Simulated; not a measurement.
C2H6OSi2 at 11 levels of theory: results, times and hardware

C2H6OSi2 (SMILES OC1=C[SiH2][SiH2]1) has 11 atoms, and is taken here as neutral and with spin multiplicity 1. A run at the CCSD(T)/def2-TZVPP level (261 basis functions) needed 72 s, on 4 threads of an Intel Xeon Platinum 8488C (Sapphire Rapids).

Neighbour distances include: Si–Si 2.32 Å, Si–C 1.86 to 1.89 Å, C–O 1.34 Å, C–C 1.35 Å. Single points, run with an electronic-structure code. Each one ran with 4 threads of an Intel Xeon Platinum 8488C (Sapphire Rapids).

Method        Basis                       Energy (hartree)  Correlation energy (hartree)  HOMO–LUMO gap (eV)  Dipole (D)  Wall time  Notes
LDA           def2-TZVPP (261 functions)  −730.47853        –                             4.78                –           1.0 s
BLYP-D4       def2-TZVPP (261 functions)  −734.03618        –                             4.84                –           1.6 s
B97M-V        def2-TZVPP (261 functions)  −733.90606        –                             5.31                –           4.6 s
r²SCAN-D4     def2-TZVPP (261 functions)  −733.93795        –                             5.25                1.51        3.0 s      also forces
CAM-B3LYP-D4  def2-TZVPP (261 functions)  −734.02015        –                             9.39                –           2.6 s
HSE06-D4      def2-TZVPP (261 functions)  −733.64114        –                             6.17                –           2.6 s
PBE0-D4       def2-TZVPP (261 functions)  −733.66280        –                             6.95                –           2.2 s
PBE-QIDH      def2-TZVPP (261 functions)  −733.45738        –                             –                   –           4.1 s      13 frozen orbitals
MP2           def2-QZVPP (491 functions)  −732.87433        −0.85046                      –                   –           16 s       13 frozen orbitals
RPA@PBE       def2-TZVPP (261 functions)  −733.27188        −1.34049                      –                   –           3.6 s      13 frozen orbitals
CCSD(T)       def2-TZVPP (261 functions)  −732.87486        −0.87551                      –                   –           72 s       13 frozen orbitals

On like hardware and at like settings, PBE-QIDH/def2-TZVPP took about 4.1 times as long as LDA/def2-TZVPP, RPA@PBE/def2-TZVPP about 3.6 times and CCSD(T)/def2-TZVPP about 72 times. No ratio to LDA/def2-TZVPP is drawn for r²SCAN-D4/def2-TZVPP or MP2/def2-QZVPP, since the runs differ in settings.

The CCSD(T)/def2-TZVPP run was launched with:
    dft run in.yaml --threads 4 --pin off --events-out ev --progress --plain --max-ram 10444MiB

Times are wall-clock times, each measured once on a host shared with other jobs, which makes it rough. The program was a development build of December 2026, and later builds may differ in speed. Unless noted, its times include a search for a lower state from other starts. Results belong to these settings; their convergence is not shown here.
